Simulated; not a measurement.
# What HF and r²SCAN cost for C2H4FNaSn

C2H4FNaSn has 9 atoms, and is taken here as neutral and with spin multiplicity 1. A run at the r²SCAN-D4/def2-SVP level (103 basis functions) took 2.0 s, on 2 threads of an Arm Neoverse V2.

Neighbour distances include: Na–Sn 2.93 Å, Sn–C 2.28 Å, Na–F 2.04 Å, Na–C 3.01 Å. Single points, computed with an electronic-structure code. Each run used 2 threads of an Arm Neoverse V2.

| Method | Basis | Energy (hartree) | Wall time | Notes |
| --- | --- | --- | --- | --- |
| r²SCAN-D4 | def2-SVP (103 functions) | −554.78660 | 2.0 s | no search from other starts; core potential |
| HF | STO-3G (55 functions) | −6298.26662 | 0.40 s |  |

No cost ratio is given, since the runs differ in settings.

The r²SCAN-D4/def2-SVP run was launched with `dft run input.yaml --threads 2 --pin off --max-ram 4350MiB --events-out events.jsonl --progress --plain --runs-dir runs`.

Each time is the wall time of a single run on a shared host, where other jobs can slow it. The times of the program are those of a development build of December 2026. Unless noted, its times include a search for a lower state from other starts. The results hold for the settings shown, and need not be converged.
